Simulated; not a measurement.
# What PBE and BCCD cost for BGeHCl

BGeHCl has 4 atoms, and is taken here with a charge of +1 and with spin multiplicity 5, which need not be its ground state. A run at the BCCD/6-31G level (53 basis functions) finished in 28 s, on 1 thread of an Intel Xeon Platinum 8488C (Sapphire Rapids). Every run below took under a minute.

Neighbour distances: B–Ge 2.01 Å, B–Cl 1.72 Å, Ge–H 1.55 Å. Single points, run with an electronic-structure code. Settings: unrestricted. Hardware for each run: 1 thread of an Intel Xeon Platinum 8488C (Sapphire Rapids).

| Method | Basis | Energy (hartree) | Correlation energy (hartree) | Wall time | Notes |
| --- | --- | --- | --- | --- | --- |
| BLYP | cc-pVDZ (64 functions) | −2562.14687 | – | 5.5 s |  |
| PBE | cc-pVDZ (64 functions) | −2561.56182 | – | 5.5 s |  |
| r²SCAN | cc-pVDZ (64 functions) | −2562.04942 | – | 7.5 s |  |
| HF | cc-pVDZ (64 functions) | −2559.62837 | – | 5.5 s |  |
| B3LYP | cc-pVDZ (64 functions) | −2562.15571 | – | 2.5 s |  |
| PBE0 | cc-pVDZ (64 functions) | −2561.65024 | – | 2.9 s |  |
| ωB97M-V | cc-pVDZ (64 functions) | −2561.93176 | – | 11 s |  |
| B2PLYP | cc-pVDZ (64 functions) | −2561.49851 | – | 6.5 s | 20 frozen orbitals |
| RPA@PBE | cc-pVDZ (64 functions) | −2560.04678 | −0.45884 | 9.0 s | 20 frozen orbitals |
| BCCD | 6-31G (53 functions) | −2559.53037 | −0.27576 | 28 s | 15 frozen orbitals; also forces |

No ratio to PBE/cc-pVDZ is drawn for the higher levels, because of different settings or searches for a lower state. The T1 diagnostic reaches 0.072, so coupled cluster is less dependable here than usual.

The BCCD/6-31G run was launched with `dft run in.yaml --threads 1 --pin off --events-out ev --progress --plain --max-ram 2393MiB`.

Times are wall-clock times, each measured once on a shared host, where other jobs can slow it. The program was a development build of December 2026, and later builds may differ in speed. Unless noted, its times include a search for a lower state from other starts. Results belong to these settings; their convergence is not shown here.
